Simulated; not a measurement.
# What HF and B3LYP cost for C3H8FNSi

C3H8FNSi has 14 atoms, and is taken here as neutral and with spin multiplicity 1. A geometry optimisation at the B3LYP/def2-SVP level (128 basis functions) finished in 75 s, on 2 threads of an Arm Neoverse V1.

Neighbour distances at the start include: Si–F 1.65 Å, Si–N 1.65 Å, Si–C 1.87 Å, C–N 1.41 Å. Geometry optimisations, run with an electronic-structure code.
- HF (6-31G, 74 functions): 68 s on 1 thread of an Arm Neoverse V2; energy −560.95808 hartree, dipole 6.38 D
- B3LYP (def2-SVP, 128 functions): 75 s on 2 threads of an Arm Neoverse V1; energy −562.97793 hartree, dipole 0.98 D

No cost ratio is given, since the runs differ in hardware and settings.

The B3LYP/def2-SVP run was launched with `dft run input.yaml --threads 2 --pin off --max-ram 3072MiB --backend cpu --events-out ev --progress --plain --runs-dir out`.

Each time is the wall time of a single run on a shared host, where other jobs can slow it. The times of the program are those of a development build of December 2026. Unless noted, its times include a search for a lower state from other starts. The results hold for the settings shown, and need not be converged.
